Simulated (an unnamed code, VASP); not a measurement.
# K8F8 at 2 levels of theory: results, times and hardware

The system is a slab of composition K8F8. A run at the HSE06 level (16 atoms, 4×4×1 k mesh) took 15 s in the unnamed code, on one NVIDIA GB300 GPU and 8 threads of an Arm Neoverse V2.

Cell: 16 atoms, edges of 3.752, 3.752 and 31.571 Å, angles of 90°. Single point with forces, populations and analysis of states, run with the unnamed code. Settings: plane waves to 420 eV with PAW; a 4×4×1 k mesh; no spin polarisation. HSE06 took 15 s on one NVIDIA GB300 GPU and 8 threads of an Arm Neoverse V2. Result: gap 6.92 eV, largest force 0.064 eV/Å.

The cell is the same as above. Single point with forces and stress, computed with VASP 6.6.1. Settings: plane waves to 520 eV with PAW (F, K_sv); a 6×6×1 k mesh; no spin polarisation. PBEsol result: gap 5.38 eV, largest force 0.023 eV/Å.

The HSE06 run was launched with `dft run in.yaml --threads 8 --pin off --max-ram 118750MiB --runs-dir r --events-out ev --progress --plain --backend cuda --devices 0,`.

Times are wall-clock times, each measured once on a host shared with other jobs, which makes it rough. Other jobs may have used the GPU too. The unnamed code was a development build of December 2026, and later builds may differ in speed. Gaps lie between the cell's highest filled and lowest empty level on the k mesh. Results belong to these settings; their convergence is not shown here.
